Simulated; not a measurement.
# Timings for C2H4ClSi: PBE, CCSD(T) and more

C2H4ClSi (SMILES CC(=[SiH+])Cl) has 8 atoms, and is taken here with a charge of +1 and with spin multiplicity 1. A run at the CCSD(T)/def2-TZVPP level (202 basis functions) finished in 68 s, on 2 threads of an Arm Neoverse V1.

Neighbour distances include: C–Cl 1.69 Å, Si–C 1.85 Å, C–C 1.45 Å, Si–H 1.53 Å. Single points, run with an electronic-structure code. Settings: def2-TZVPP (202 functions). Hardware for each run: 2 threads of an Arm Neoverse V1.

| Method | Energy (hartree) | Correlation energy (hartree) | HOMO–LUMO gap (eV) | Wall time | Notes |
| --- | --- | --- | --- | --- | --- |
| PBE-D4 | −827.55458 | – | – | 2.6 s |  |
| r²SCAN-D4 | −827.87928 | – | – | 5.5 s |  |
| B3LYP-D4 | −828.03352 | – | – | 3.1 s |  |
| PBE0-D4 | −827.61775 | – | 4.36 | 3.6 s |  |
| ωB97M-V | −827.90177 | – | – | 12 s |  |
| CCSD(T) | −826.86810 | −0.68455 | – | 68 s | 12 frozen orbitals |

With matching settings and hardware, r²SCAN-D4 took about 2.2 times as long as PBE-D4, ωB97M-V about 4.5 times and CCSD(T) about 27 times.

The CCSD(T) run was launched with `dft run in.yaml --threads 2 --pin off --events-out ev --progress --plain --max-ram 4352MiB`.

Each time is the wall time of a single run on a shared host, where other jobs can slow it. The program was a development build of December 2026, and later builds may differ in speed. Unless noted, its times include a search for a lower state from other starts. The results hold for the settings shown, and need not be converged.
